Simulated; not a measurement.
# Sn4H8: results and run times by method

Sn4H8 has 12 atoms, and is taken here as neutral and with spin multiplicity 5, which need not be its ground state. A run at the MP2/def2-TZVP level (248 basis functions) took 19 s, on 4 threads of an Arm Neoverse V1, building on an earlier run.

Neighbour distances: Sn–Sn 2.84 Å, Sn–H 1.74 to 1.79 Å. No bond of normal length joins SnH3 and Sn3H5, which come within 2.47 Å. Single points, computed with an electronic-structure code. Settings: unrestricted; no search from other starts. Each run used 4 threads of an Arm Neoverse V1.

| Method | Basis | Energy (hartree) | Correlation energy (hartree) | Wall time | Notes |
| --- | --- | --- | --- | --- | --- |
| PBE-D4 | def2-TZVP (248 functions) | −861.85242 | – | 8.0 s | core potential; started from an earlier run |
| r²SCAN-D4 | def2-TZVP (248 functions) | −862.19415 | – | 18 s | core potential; started from an earlier run |
| HF | STO-3G (116 functions) | −23857.75153 | – | 6.5 s |  |
| LC-ωPBE | def2-TZVP (248 functions) | −861.99612 | – | 12 s | core potential; started from an earlier run |
| PBE0-D4 | def2-TZVP (248 functions) | −861.89567 | – | 21 s | core potential; started from an earlier run |
| MP2 | def2-TZVP (248 functions) | −859.18483 | −1.23666 | 19 s | 16 frozen orbitals; core potential; started from an earlier run |

No ratio to PBE-D4/def2-TZVP is drawn for the higher levels, because of a start from an earlier run.

The MP2/def2-TZVP run was launched with `dft run in.yaml --threads 4 --pin off --events-out ev --progress --plain --max-ram 4787MiB`.

Each time is the wall time of a single run on a host shared with other jobs, which makes it rough. The program was a development build of December 2026, and later builds may differ in speed. Results belong to these settings; their convergence is not shown here.
